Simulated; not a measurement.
# CrMn3: results and run times by method

The system is a crystal of composition CrMn3. A run at the r²SCAN level (4 atoms, 12×12×12 k mesh) took 33 s, on 1 thread of an Intel Xeon at 2.5 GHz (Skylake/Cascade Lake).

Cell: 4 atoms, space group Fm-3m, edges of 4.029 Å, angles of 60°, 11.56 Å³ per atom. Single points with forces and stress, run with an electronic-structure code. Settings: a 12×12×12 k mesh; no spin polarisation. Hardware for each run: 1 thread of an Intel Xeon at 2.5 GHz (Skylake/Cascade Lake).

| Method | Basis | Gap (eV) | Pressure (GPa) | Wall time | Notes |
| --- | --- | --- | --- | --- | --- |
| PBE | PAW, 420 eV | none | −12.9 | 13 s | also fields on a grid |
| r²SCAN | PAW, 500 eV | none | −19.5 | 33 s |  |

No cost ratio is given, since the runs differ in settings.

The r²SCAN run was launched with `dft run input.yaml --threads 1 --pin off --max-ram 2560MiB --backend cpu --events-out ev --progress --plain --runs-dir out`.

Times are wall-clock times, each measured once on a shared host, where other jobs can slow it. The times of the program are those of a development build of December 2026. The results hold for the settings shown, and need not be converged.
